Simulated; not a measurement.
# C4H4FN3 at 2 levels of theory: results, times and hardware

C4H4FN3 (SMILES Cc1ncnnc1F) has 12 atoms, and is taken here as neutral and with spin multiplicity 1. A run at the r²SCAN-D4/def2-SVP level (132 basis functions) took 1.8 s, on 4 threads of an Arm Neoverse V1.

Neighbour distances include: C–F 1.33 Å, N–N 1.31 Å, C–N 1.31 to 1.33 Å, C–C 1.41 to 1.48 Å. Single points, computed with an electronic-structure code. Hardware for each run: 4 threads of an Arm Neoverse V1.

| Method | Basis | Energy (hartree) | Wall time | Notes |
| --- | --- | --- | --- | --- |
| r²SCAN-D4 | def2-SVP (132 functions) | −418.35349 | 1.8 s | no search from other starts |
| HF | STO-3G (44 functions) | −411.14551 | 0.18 s |  |

No cost ratio is given, since the runs differ in settings.

The r²SCAN-D4/def2-SVP run was launched with `dft run input.yaml --threads 4 --pin off --max-ram 7830MiB --events-out events.jsonl --progress --plain --runs-dir runs`.

Times are wall-clock times, each measured once on a shared host, where other jobs can slow it. The program was a development build of December 2026, and later builds may differ in speed. Unless noted, its times include a search for a lower state from other starts. The results hold for the settings shown, and need not be converged.
